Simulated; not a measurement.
# What LDA and CCSD(T) cost for C6H14Cl2GeO2

C6H14Cl2GeO2 (SMILES CC(C)[O][Ge]([Cl])([Cl])[O]C(C)C) has 25 atoms, and is taken here as neutral and with spin multiplicity 1. A run at the CCSD(T)/def2-TZVPP level (576 basis functions) finished in 67 s, on one NVIDIA H100 GPU and 11 threads of an AMD EPYC 7R13 (Zen 3). Every run below took under five minutes.

Neighbour distances include: Ge–Cl 2.12 Å, Ge–O 1.75 Å, C–O 1.44 Å, C–C 1.51 Å. Single points, run with an electronic-structure code. Hardware for each run: one NVIDIA H100 GPU and 11 threads of an AMD EPYC 7R13 (Zen 3).

| Method | Basis | Energy (hartree) | Correlation energy (hartree) | HOMO–LUMO gap (eV) | Dipole (D) | Wall time | Notes |
| --- | --- | --- | --- | --- | --- | --- | --- |
| LDA | def2-TZVPP (576 functions) | −3375.81635 | – | 4.84 | – | 2.1 s |  |
| revPBE-D4 | def2-TZVPP (576 functions) | −3384.85641 | – | 5.02 | – | 2.3 s |  |
| B97M-V | def2-TZVPP (576 functions) | −3384.59584 | – | 5.83 | – | 2.9 s |  |
| r²SCAN-D4 | def2-TZVPP (576 functions) | −3384.97341 | – | 5.61 | 2.74 | 2.6 s | also forces |
| HSE06-D4 | def2-TZVPP (576 functions) | −3384.21971 | – | 6.82 | – | 2.6 s |  |
| LC-ωPBE | def2-TZVPP (576 functions) | −3384.49507 | – | 12.77 | – | 2.3 s |  |
| PBE0-D4 | def2-TZVPP (576 functions) | −3384.25725 | – | 7.60 | – | 2.2 s |  |
| B2PLYP | def2-TZVPP (576 functions) | −3384.30201 | – | – | – | 3.5 s | 27 frozen orbitals |
| MP2 | def2-QZVPP (1105 functions) | −3382.42215 | −2.55072 | – | – | 6.5 s | 27 frozen orbitals |
| RPA@PBE | def2-TZVPP (576 functions) | −3383.10206 | −3.45855 | – | – | 3.8 s | 27 frozen orbitals |
| CCSD(T) | def2-TZVPP (576 functions) | −3382.11172 | −2.32564 | – | – | 67 s | 27 frozen orbitals |

No ratio to LDA/def2-TZVPP is drawn for the higher levels, because of different settings or a GPU on a shared host.

The CCSD(T)/def2-TZVPP run was launched with `dft run in.yaml --threads 11 --pin off --events-out ev --progress --plain --max-ram 120832MiB --backend cuda --devices 0, --max-vram 75GiB`.

Times are wall-clock times, each measured once on a host shared with other jobs, which makes it rough. The program was a development build of December 2026, and later builds may differ in speed. Unless noted, its times include a search for a lower state from other starts. Results belong to these settings; their convergence is not shown here.
